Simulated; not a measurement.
# The cost of calculations on AlSnPH6

AlSnPH6 (SMILES [AlH2][PH2+][SnH2-]) has 9 atoms, and is taken here as neutral and with spin multiplicity 1. A run at the r²SCAN-D4/def2-SVP level (92 basis functions) took 0.90 s, on 2 threads of an Intel Xeon 6975P-C (Granite Rapids).

Neighbour distances include: Sn–P 2.63 Å, Al–P 2.32 Å, Sn–H 1.77 Å, P–H 1.39 to 1.40 Å. Single points, run with an electronic-structure code. Each one ran with 2 threads of an Intel Xeon 6975P-C (Granite Rapids).

| Method | Basis | Energy (hartree) | HOMO–LUMO gap (eV) | Wall time | Notes |
| --- | --- | --- | --- | --- | --- |
| r²SCAN-D4 | def2-SVP (92 functions) | −801.47425 | 2.05 | 0.90 s | no search from other starts; core potential |
| HF | STO-3G (51 functions) | −6542.65853 | – | 0.32 s |  |

No cost ratio is given, since the runs differ in settings.

The r²SCAN-D4/def2-SVP run was launched with `dft run input.yaml --threads 2 --pin off --max-ram 4350MiB --events-out events.jsonl --progress --plain --runs-dir runs`.

Times are wall-clock times, each measured once on a host shared with other jobs, which makes it rough. The program was a development build of December 2026, and later builds may differ in speed. Unless noted, its times include a search for a lower state from other starts. The results hold for the settings shown, and need not be converged.
